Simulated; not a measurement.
# Timings for Ca31VO32: PBEsol and HSE06

The system is a supercell of composition Ca31VO32 with a charge of +3 per cell. A run at the HSE06 level (64 atoms, 1×1×1 shifted k mesh) took 21 s, on one NVIDIA GB300 GPU and 8 threads of an Arm Neoverse V2. Every run below took under a minute.

Cell: 64 atoms, edges of 9.535 Å, angles of 90°, 13.55 Å³ per atom. Single point with forces, populations and analysis of states, run with an electronic-structure code. Settings: plane waves to 420 eV with PAW; a 1×1×1 shifted k mesh; no spin polarisation; symmetry off. HSE06 took 21 s on one NVIDIA GB300 GPU and 8 threads of an Arm Neoverse V2. Result: gap 2.93 eV, largest force 0.415 eV/Å.

Starting cell: 64 atoms, edges of 9.535 Å, angles of 90°, 13.55 Å³ per atom. Its atoms' positions may differ from those above. Relaxation of the atoms, computed with an electronic-structure code. Further output: populations. Settings: plane waves to 420 eV with PAW; a 1×1×1 shifted k mesh; no spin polarisation; symmetry off. PBEsol took 8.1 s on one NVIDIA GB300 GPU and 8 threads of an Arm Neoverse V2. Result: gap 1.67 eV.

The HSE06 run was launched with `dft run in.yaml --threads 8 --pin off --max-ram 118750MiB --runs-dir r --events-out ev --progress --plain --backend cuda --devices 0,`.

Each time is the wall time of a single run on a shared host, where other jobs can slow it. Other jobs may have used the GPU too. The program was a development build of December 2026, and later builds may differ in speed. Gaps lie between the cell's highest filled and lowest empty level on the k mesh. Results belong to these settings; their convergence is not shown here.
